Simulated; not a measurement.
# The cost of calculations on LuSi

The system is a crystal of composition LuSi. A relaxation of cell and atoms at the r²SCAN level (4 atoms, 12×12×12 k mesh) finished in 3.6 min, on 1 thread of an Intel Xeon 6975P-C (Granite Rapids).

Starting cell: 4 atoms, space group Cmcm, edges of 5.535, 5.535 and 3.744 Å, angles of 90°, 90° and 135.9°, 19.95 Å³ per atom. Relaxations of cell and atoms, computed with an electronic-structure code. Settings: a 12×12×12 k mesh; no spin polarisation.

| Method | Basis | Relaxed volume (Å³/atom) | Gap (eV) | Wall time | Hardware |
| --- | --- | --- | --- | --- | --- |
| PBE | PAW, 420 eV | 20.02 | none | 4.3 min | 1 thread, Arm Neoverse V2 |
| r²SCAN | PAW, 500 eV | 19.84 | none | 3.6 min | 1 thread, Intel Xeon 6975P-C (Granite Rapids) |

No cost ratio is given, since the runs differ in hardware and settings.

The r²SCAN run was launched with `dft run input.yaml --threads 1 --pin off --max-ram 2560MiB --backend cpu --events-out ev --progress --plain --runs-dir out`.

Times are wall-clock times, each measured once on a host shared with other jobs, which makes it rough. The times of the program are those of a development build of December 2026. Results belong to these settings; their convergence is not shown here.
